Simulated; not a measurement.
Al48SiO71 at 2 levels of theory: results, times and hardware

The system is a supercell of composition Al48SiO71 with a charge of −1 per cell. A run at the HSE06 level (120 atoms, 1×1×1 shifted k mesh) took 44 s, on one NVIDIA GB200 GPU and 8 threads of an Arm Neoverse V2. Every run below took under a minute.

Cell: 120 atoms, edges of 9.548, 9.548 and 13.014 Å, angles of 90°, 90° and 120°, 8.56 Å³ per atom. Single point with forces, populations and analysis of states, computed with an electronic-structure code. Settings: plane waves to 420 eV with PAW; a 1×1×1 shifted k mesh; spin-polarised; symmetry off. HSE06 took 44 s on one NVIDIA GB200 GPU and 8 threads of an Arm Neoverse V2. Result: gap 2.19 eV, largest force 0.154 eV/Å, net moment 1.00 μB.

Starting cell: 120 atoms, edges of 9.548, 9.548 and 13.014 Å, angles of 90°, 90° and 120°, 8.56 Å³ per atom. Its atoms' positions may differ from those above. Relaxation of the atoms, computed with an electronic-structure code. Further output: populations. Settings: plane waves to 420 eV with PAW; a 1×1×1 shifted k mesh; spin-polarised; symmetry off. PBEsol took 7.7 s on one NVIDIA GB200 GPU and 8 threads of an Arm Neoverse V2. Result: gap 0.87 eV, net moment 1.00 μB.

The HSE06 run was launched with:
    dft run in.yaml --threads 8 --pin off --max-ram 118750MiB --runs-dir r --events-out ev --progress --plain --backend cuda --devices 0, --max-vram 170GiB

Each time is the wall time of a single run on a shared host, where other jobs can slow it. Other jobs may have used the GPU too. The program was a development build of December 2026, and later builds may differ in speed. With spin, its times can include a search for a lower state. Gaps lie between the cell's highest filled and lowest empty level on the k mesh. The 1×1×1 mesh is coarse, and a denser one would cost more. The results hold for the settings shown, and need not be converged.
